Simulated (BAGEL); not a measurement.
# C3H5Si at 3 levels of theory: results, times and hardware

C3H5Si (SMILES C#CC[SiH2-]) has 9 atoms, and is taken here with a charge of −1 and with spin multiplicity 1. A run at the B3LYP/6-31G* level (70 basis functions) finished in 6.9 s in BAGEL, on 1 thread of an Arm Neoverse V1.

Neighbour distances: Si–C 1.94 Å, C–C 1.20 to 1.42 Å, Si–H 1.49 Å, C–H 1.05 to 1.10 Å. Single points, computed with BAGEL 1.2.2. Settings: 6-31G* (70 functions); density fitting with qzvpp-jkfit. Each run used 1 thread of an Arm Neoverse V1.
- HF: 1.1 s; energy −405.31643 hartree, HOMO–LUMO gap 10.77 eV
- B3LYP: 6.9 s; energy −406.72549 hartree, HOMO–LUMO gap 4.93 eV
- PBE0: 6.6 s; energy −406.43301 hartree, HOMO–LUMO gap 5.33 eV

No ratio to HF is drawn for B3LYP or PBE0, because of a very short run. The highest filled level lies above zero in at least one run, where the extra charge is then held only by the finite basis.

The B3LYP run was launched with `BAGEL_NUM_THREADS=1 BAGEL dft.json > dft.out`.

Times are wall-clock times, each measured once on a shared host, where other jobs can slow it. The results hold for the settings shown, and need not be converged.
